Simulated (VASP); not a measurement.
Sn2HBr3 at 3 levels of theory: results, times and hardware

The system is a crystal of composition Sn2HBr3. A run at the HSE06 level (6 atoms, 6×6×2 k mesh) took 18 min in VASP, with 8 MPI ranks on an Intel Xeon Platinum 8259CL (Cascade Lake).

Cell: 6 atoms, space group P3m1, edges of 4.147, 4.147 and 12.766 Å, angles of 90°, 90° and 120°, 31.69 Å³ per atom. Single points with forces and stress, computed with VASP 6.6.1. Settings: plane waves to 520 eV with PAW (Br, H, Sn_d); no spin polarisation.

Method  k mesh  Gap (eV)  Pressure (GPa)  Largest force (eV/Å)  Wall time  Hardware                                                Notes
PBE     6×6×2   0.41      0.0             0.020                 26 s       8 MPI ranks, Intel Xeon Platinum 8259CL (Cascade Lake)
r²SCAN  8×8×4   0.45      −0.9            0.085                 4.6 min    4 MPI ranks, AMD EPYC 9R14 (Zen 4)
HSE06   6×6×2   0.61      −0.7            0.160                 18 min     8 MPI ranks, Intel Xeon Platinum 8259CL (Cascade Lake)  PRECFOCK = Fast

No ratio to PBE is drawn for r²SCAN or HSE06, since the runs differ in hardware or settings. The gap is 0.20 eV wider with HSE06 than with PBE. The time of HSE06 includes a first step with PBE, which took 24 s.

Each step of the HSE06 run was launched with:
    mpirun -np 8 vasp_std > vasp.out

Times are wall-clock times, each measured once on a host shared with other jobs, which makes it rough. Gaps are read on the k mesh, which can miss the band edges. Results belong to these settings; their convergence is not shown here.
